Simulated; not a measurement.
# The cost of calculations on Y2Ti3

The system is a crystal of composition Y2Ti3. A run at the r²SCAN level (10 atoms, 6×6×6 k mesh) took 9.9 min, on 1 thread of an Intel Xeon Platinum 8259CL (Cascade Lake).

Cell: 10 atoms, space group C2/m, edges of 9.682, 9.682 and 4.917 Å, angles of 90.3°, 90.3° and 149.4°, 23.47 Å³ per atom. Single points with forces, stress, bands on a path, DOS, Bader charges, populations and fields on a grid, run with an electronic-structure code. Settings: a 6×6×6 k mesh; no spin polarisation. Each one ran with 1 thread of an Intel Xeon Platinum 8259CL (Cascade Lake).
- PBE (plane waves to 420 eV with PAW): 6.8 min; no gap, pressure 0.0 GPa, largest force 0.006 eV/Å
- r²SCAN (plane waves to 500 eV with PAW): 9.9 min; no gap, pressure 0.1 GPa, largest force 0.081 eV/Å

No cost ratio is given, since the runs differ in settings.

The r²SCAN run was launched with `dft run input.yaml --threads 1 --pin off --max-ram 2560MiB --backend cpu --events-out ev --progress --plain --runs-dir out`.

Each time is the wall time of a single run on a host shared with other jobs, which makes it rough. The times of the program are those of a development build of December 2026. The results hold for the settings shown, and need not be converged.
